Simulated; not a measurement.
# C2H4Br at 6 levels of theory: results, times and hardware

C2H4Br has 7 atoms, and is taken here with a charge of +1 and with spin multiplicity 1. A run at the CCSD(T)/def2-TZVPP level (166 basis functions) took 14 s, on 2 threads of an Intel Xeon 6975P-C (Granite Rapids). Every run below took under a minute.

Neighbour distances: C–Br 1.71 Å, C–C 1.27 Å, C–H 1.09 Å, H–H 0.75 Å. No bond of normal length joins C2H2Br and H2, which come within 3.01 Å. Single points, run with an electronic-structure code. Settings: def2-TZVPP (166 functions). Hardware for each run: 2 threads of an Intel Xeon 6975P-C (Granite Rapids).
- PBE-D4: 0.75 s; energy −2651.88540 hartree
- r²SCAN-D4: 1.3 s; energy −2652.30851 hartree
- B3LYP-D4: 1.1 s; energy −2652.41409 hartree
- PBE0-D4: 1.1 s; energy −2651.97377 hartree, HOMO–LUMO gap 4.73 eV
- ωB97M-V: 3.0 s; energy −2652.18080 hartree
- CCSD(T) (11 frozen orbitals): 14 s; energy −2650.74616 hartree, correlation energy −0.64961 hartree

At the same numerical settings on the same kind of machine, ωB97M-V took about 2.3 times as long as r²SCAN-D4, and CCSD(T) about 10 times.

The CCSD(T) run was launched with `dft run in.yaml --threads 2 --pin off --events-out ev --progress --plain --max-ram 4352MiB`.

Times are wall-clock times, each measured once on a shared host, where other jobs can slow it. The times of the program are those of a development build of December 2026. Unless noted, its times include a search for a lower state from other starts. Results belong to these settings; their convergence is not shown here.
